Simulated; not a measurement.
# Timings for C6H11F6N2Sb: PBE and PBE0

C6H11F6N2Sb has 26 atoms, and is taken here with a charge of +1 and with spin multiplicity 2. A run at the PBE0-D4/def2-SVP level (277 basis functions) needed 45 s, on 4 threads of an Arm Neoverse V2.

Neighbour distances: Sb–F 1.93 to 1.99 Å, C–N 1.34 to 1.47 Å, C–C 1.38 to 1.53 Å, C–H 1.09 to 1.11 Å. No bond of normal length joins C6H11N2 and SbF6, which come within 1.97 Å. Single points, computed with an electronic-structure code. Settings: def2-SVP (277 functions); unrestricted; no search from other starts; core potential. Each run used 4 threads of an Arm Neoverse V2.

| Method | Energy (hartree) | Wall time | Notes |
| --- | --- | --- | --- |
| PBE-D4 | −1182.14630 | 42 s | started from an earlier run |
| PBE0-D4 | −1182.14783 | 45 s |  |

No cost ratio is given, since the runs differ in settings.

The PBE0-D4 run was launched with `dft run in.yaml --threads 4 --pin off --events-out ev --progress --plain --max-ram 6963MiB`.

Times are wall-clock times, each measured once on a host shared with other jobs, which makes it rough. The program was a development build of December 2026, and later builds may differ in speed. The results hold for the settings shown, and need not be converged.
